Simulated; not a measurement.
# What PBE and PBE0 cost for In12N12

In12N12 has 24 atoms, and is taken here with a charge of +1 and with spin multiplicity 2. A run at the PBE0/def2-SVP level (480 basis functions) finished in 19 s, on one NVIDIA H100 GPU and 2 threads of an AMD EPYC 7R13 (Zen 3). Every run below took under a minute.

Neighbour distances: In–In 2.97 to 3.55 Å, In–N 2.08 to 2.41 Å. Single points, run with an electronic-structure code. Settings: def2-SVP (480 functions); unrestricted; no search from other starts; density fitting; core potential. Each run used one NVIDIA H100 GPU and 2 threads of an AMD EPYC 7R13 (Zen 3).

| Method | Energy (hartree) | Wall time | Notes |
| --- | --- | --- | --- |
| BLYP-D4 | −2937.29218 | 8.5 s | started from an earlier run |
| PBE-D4 | −2937.22630 | 9.5 s | started from an earlier run |
| PBE0 | −2936.99129 | 19 s |  |

No ratio to PBE-D4 is drawn for PBE0, since the runs differ in settings.

The PBE0 run was launched with `dft run in.yaml --threads 2 --pin off --events-out ev --progress --plain --max-ram 22528MiB --backend cuda --devices 0, --max-vram 18GiB`.

Each time is the wall time of a single run on a shared host, where other jobs can slow it. Other jobs may have used the GPU too. The program was a development build of December 2026, and later builds may differ in speed. Results belong to these settings; their convergence is not shown here.
